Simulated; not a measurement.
What PBE and MP2 cost for C2H2B

C2H2B (SMILES B1[C]=C1) has 5 atoms, and is taken here as neutral and with spin multiplicity 2. A geometry optimisation at the MP2/def2-TZVPP level (121 basis functions) took 32 s, on 2 threads of an Arm Neoverse N1.

Neighbour distances at the start: C–C 1.32 Å, B–C 1.48 to 1.51 Å, C–H 1.08 Å, B–H 1.18 Å. Geometry optimisations, run with an electronic-structure code. Settings: def2-TZVPP (121 functions); unrestricted. Each run used 2 threads of an Arm Neoverse N1.

Method     Energy (hartree)  Correlation energy (hartree)  Dipole (D)  Wall time  Notes
PBE-D4     −102.01314        –                             1.69        18 s
r²SCAN-D4  −102.09341        –                             1.67        30 s
B3LYP-D4   −102.16774        –                             1.68        20 s
B2PLYP     −102.06051        –                             –           66 s       3 frozen orbitals
MP2        −101.86600        −0.37123                      –           32 s       3 frozen orbitals

No ratio to PBE-D4 is drawn for the higher levels, because of different settings or possibly different numbers of steps.

Neighbour distances at the start: C–C 1.36 Å, B–C 1.51 Å, C–H 1.05 Å, B–H 1.18 Å. Geometry optimisation, run with an electronic-structure code. Settings: cc-pVTZ; unrestricted. CCSD(T) (3 frozen orbitals) took 3.5 min on 8 threads of an Intel Xeon Platinum 8259CL (Cascade Lake). Result: energy −101.90712 hartree, correlation energy −0.41567 hartree.

The MP2/def2-TZVPP run was launched with:
    dft run input.yaml --threads 2 --pin off --max-ram 5120MiB --backend cpu --events-out ev --progress --plain --runs-dir out

Times are wall-clock times, each measured once on a host shared with other jobs, which makes it rough. The times of the program are those of a development build of December 2026. Unless noted, its times include a search for a lower state from other starts. Results belong to these settings; their convergence is not shown here.
